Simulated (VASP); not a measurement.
# How long does r²SCAN take for NdS?

The system is a crystal of composition NdS. A run at the r²SCAN level (2 atoms, 10×10×10 k mesh) took 6.8 min in VASP, with 1 MPI rank on an Intel Xeon. Every run below took under ten minutes.

Cell: 2 atoms, space group Pm-3m, edges of 3.545 Å, angles of 90°, 22.27 Å³ per atom. Single points with populations, run with VASP 6.6.1. Settings: spin-polarised. Hardware for each run: 1 MPI rank on an Intel Xeon.
- PBE (plane waves to 600 eV with PAW (Nd, S); 6×6×6 mesh): 43 s; no gap, pressure −2.5 GPa, net moment 3.93 μB
- r²SCAN (plane waves to 800 eV with PAW (Nd, S); 10×10×10 mesh): 6.8 min; no gap, pressure 1.5 GPa, net moment 3.98 μB

No cost ratio is given, since the runs differ in settings. The time of r²SCAN includes a first step with PBE, which took 2.1 min.

Each step of the r²SCAN run was launched with `mpirun -np 1 vasp_std > vasp.out`.

Each time is the wall time of a single run on a host shared with other jobs, which makes it rough. Some runs may not have reached the lowest state. Results belong to these settings; their convergence is not shown here.
